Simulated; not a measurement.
# CH2BF2N: results and run times by method

CH2BF2N (SMILES FB1NC1F) has 7 atoms, and is taken here as neutral and with spin multiplicity 1. A run at the CCSD(T)/def2-TZVPP level (183 basis functions) finished in 73 s, on 2 threads of an Arm Neoverse V1.

Neighbour distances include: C–F 1.38 Å, B–F 1.31 Å, C–N 1.44 Å, B–N 1.35 Å. Single points, run with an electronic-structure code. Each one ran with 2 threads of an Arm Neoverse V1.

| Method | Basis | Energy (hartree) | Correlation energy (hartree) | HOMO–LUMO gap (eV) | Dipole (D) | Wall time | Notes |
| --- | --- | --- | --- | --- | --- | --- | --- |
| LDA | def2-TZVPP (183 functions) | −316.43113 | – | 6.09 | – | 1.1 s |  |
| BLYP-D4 | def2-TZVPP (183 functions) | −318.71967 | – | 6.28 | – | 1.9 s |  |
| B97M-V | def2-TZVPP (183 functions) | −318.69517 | – | 7.10 | – | 9.5 s |  |
| r²SCAN-D4 | def2-TZVPP (183 functions) | −318.61419 | – | 6.97 | 2.32 | 4.5 s | also forces |
| CAM-B3LYP-D4 | def2-TZVPP (183 functions) | −318.66503 | – | 11.15 | – | 2.9 s |  |
| HSE06-D4 | def2-TZVPP (183 functions) | −318.42079 | – | 8.05 | – | 2.7 s |  |
| PBE0-D4 | def2-TZVPP (183 functions) | −318.43535 | – | 8.84 | – | 2.6 s |  |
| PBE-QIDH | def2-TZVPP (183 functions) | −318.38682 | – | – | – | 4.8 s | 5 frozen orbitals |
| MP2 | def2-QZVPP (345 functions) | −318.25208 | −1.03149 | – | – | 16 s | 5 frozen orbitals |
| RPA@PBE | def2-TZVPP (183 functions) | −318.60540 | −1.45468 | – | – | 4.3 s | 5 frozen orbitals |
| CCSD(T) | def2-TZVPP (183 functions) | −318.20520 | −0.99887 | – | – | 73 s | 5 frozen orbitals |

At the same numerical settings on the same kind of machine, PBE-QIDH/def2-TZVPP took about 4.3 times as long as LDA/def2-TZVPP, RPA@PBE/def2-TZVPP about 3.9 times and CCSD(T)/def2-TZVPP about 66 times. No ratio to LDA/def2-TZVPP is drawn for r²SCAN-D4/def2-TZVPP or MP2/def2-QZVPP, since the runs differ in settings.

The CCSD(T)/def2-TZVPP run was launched with `dft run in.yaml --threads 2 --pin off --events-out ev --progress --plain --max-ram 4352MiB`.

Each time is the wall time of a single run on a shared host, where other jobs can slow it. The times of the program are those of a development build of December 2026. Unless noted, its times include a search for a lower state from other starts. The results hold for the settings shown, and need not be converged.
